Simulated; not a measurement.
# How long does r²SCAN take for GaGeSiH6?

GaGeSiH6 (SMILES [GaH+][SiH2][GeH3]) has 9 atoms, and is taken here with a charge of +1 and with spin multiplicity 1. A run at the r²SCAN-D4/def2-SVP level (112 basis functions) needed 1.9 s, on 1 thread of an Intel Xeon 6975P-C (Granite Rapids). Every run below took under ten seconds.

Neighbour distances include: Ge–Si 2.39 Å, Ga–Si 2.61 Å, Ge–H 1.49 to 1.50 Å, Ga–H 1.69 Å. Single points, run with an electronic-structure code. Each one ran with 1 thread of an Intel Xeon 6975P-C (Granite Rapids).
- r²SCAN-D4 (def2-SVP, 112 functions; no search from other starts): 1.9 s; energy −4294.01737 hartree, HOMO–LUMO gap 4.30 eV
- HF (STO-3G, 51 functions): 0.92 s; energy −4241.54118 hartree

No ratio is drawn from the two times, since the runs differ in settings.

The r²SCAN-D4/def2-SVP run was launched with `dft run input.yaml --threads 1 --pin off --max-ram 2610MiB --events-out events.jsonl --progress --plain --runs-dir runs`.

Times are wall-clock times, each measured once on a shared host, where other jobs can slow it. The program was a development build of December 2026, and later builds may differ in speed. Unless noted, its times include a search for a lower state from other starts. Results belong to these settings; their convergence is not shown here.
